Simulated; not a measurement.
# C4H10OSi: results and run times by method

C4H10OSi (SMILES C[SiH2]C(C)C=O) has 16 atoms, and is taken here as neutral and with spin multiplicity 1. A run at the CCSD(T)/def2-SVP level (138 basis functions) took 25 s, on 2 threads of an Intel Xeon Platinum 8375C (Ice Lake).

Neighbour distances include: Si–C 1.87 to 1.92 Å, C–O 1.21 Å, C–C 1.50 to 1.53 Å, Si–H 1.50 Å. Single points, run with an electronic-structure code. Each run used 2 threads of an Intel Xeon Platinum 8375C (Ice Lake).

| Method | Basis | Energy (hartree) | Correlation energy (hartree) | Wall time | Notes |
| --- | --- | --- | --- | --- | --- |
| MP2 | def2-TZVPP (337 functions) | −522.23724 | −1.04328 | 12 s | 10 frozen orbitals |
| CCSD(T) | def2-SVP (138 functions) | −521.77032 | −0.94336 | 25 s | 10 frozen orbitals |

No cost ratio is given, since the runs differ in settings.

Another geometry was used too. Neighbour distances include: Si–C 1.90 to 1.94 Å, C–O 1.21 Å, C–C 1.48 to 1.52 Å, Si–H 1.46 to 1.47 Å. Single point, run with an electronic-structure code. Settings: def2-SVP (138 functions); no search from other starts. r²SCAN-D4 took 2.3 s on 2 threads of an Intel Xeon Platinum 8375C (Ice Lake). Result: energy −522.73028 hartree, HOMO–LUMO gap 4.35 eV.

The CCSD(T)/def2-SVP run was launched with `dft run input.yaml --threads 2 --pin off --max-ram 5220MiB --events-out events.jsonl --progress --plain --runs-dir runs`.

Each time is the wall time of a single run on a host shared with other jobs, which makes it rough. The times of the program are those of a development build of December 2026. Unless noted, its times include a search for a lower state from other starts. Results belong to these settings; their convergence is not shown here.
